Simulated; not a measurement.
The cost of calculations on BN

BN has 2 atoms, and is taken here with a charge of +1 and with spin multiplicity 6, which need not be its ground state. A run at the CCSD(T)/def2-QZVPP level (114 basis functions) needed 3.0 s, on 4 threads of an Arm Neoverse V1. Every run below took under five minutes.

Neighbour distances: B–N 1.44 Å. Single points, run with an electronic-structure code.

Method          Basis                       Energy (hartree)  Correlation energy (hartree)  Wall time  Hardware                    Notes
PBE             cc-pVDZ (28 functions)      −78.66748         –                             0.45 s     1 thread, Arm Neoverse V2   unrestricted
r²SCAN          cc-pVDZ (28 functions)      −78.75380         –                             1.5 s      1 thread, Arm Neoverse V2   unrestricted
HF              cc-pVDZ (28 functions)      −78.49730         –                             0.12 s     1 thread, Arm Neoverse V2   unrestricted
B3LYP           cc-pVDZ (28 functions)      −78.77470         –                             0.39 s     1 thread, Arm Neoverse V2   unrestricted
PBE0            cc-pVDZ (28 functions)      −78.68900         –                             0.36 s     1 thread, Arm Neoverse V2   unrestricted
ωB97M-V         cc-pVDZ (28 functions)      −78.75060         –                             1.4 s      1 thread, Arm Neoverse V2   unrestricted
PBE-QIDH        cc-pVDZ (28 functions)      −78.67113         –                             0.42 s     1 thread, Arm Neoverse V2   2 frozen orbitals; unrestricted
RPA@PBE         cc-pVDZ (28 functions)      −78.67348         −0.18451                      0.58 s     1 thread, Arm Neoverse V2   2 frozen orbitals; unrestricted
SC-NEVPT2(5,9)  6-31++G** (38 functions)    −78.57653         –                             0.97 s     1 thread, Arm Neoverse V2   frozen core; restricted open-shell
CCSD(T)         cc-pVDZ (28 functions)      −78.59466         −0.09736                      0.30 s     1 thread, Arm Neoverse V2   2 frozen orbitals; unrestricted
CCSD(T)         def2-QZVPP (114 functions)  −78.65507         −0.13314                      3.0 s      4 threads, Arm Neoverse V1  2 frozen orbitals; unrestricted
CCSDT           6-31++G** (38 functions)    −78.60198         −0.11013                      68 s       1 thread, Arm Neoverse V2   no frozen orbitals; restricted open-shell; also forces
CCSDT(Q)        cc-pVDZ (28 functions)      −78.59508         −0.09778                      2.2 s      1 thread, Arm Neoverse V2   2 frozen orbitals; unrestricted
full CI         cc-pVDZ (28 functions)      −78.59497         –                             71 s       1 thread, Arm Neoverse V2   2 frozen orbitals; restricted open-shell

No ratio to PBE/cc-pVDZ is drawn for the higher levels, because of different hardware or settings or searches for a lower state. CCSDT(Q)/cc-pVDZ lies 0.42 millihartree below CCSD(T)/cc-pVDZ.

The CCSD(T)/def2-QZVPP run was launched with:
    dft run in.yaml --threads 4 --pin off --events-out ev --progress --plain --max-ram 9574MiB

Times are wall-clock times, each measured once on a shared host, where other jobs can slow it. The times of the program are those of a development build of December 2026. Unless noted, its times include a search for a lower state from other starts. Results belong to these settings; their convergence is not shown here.
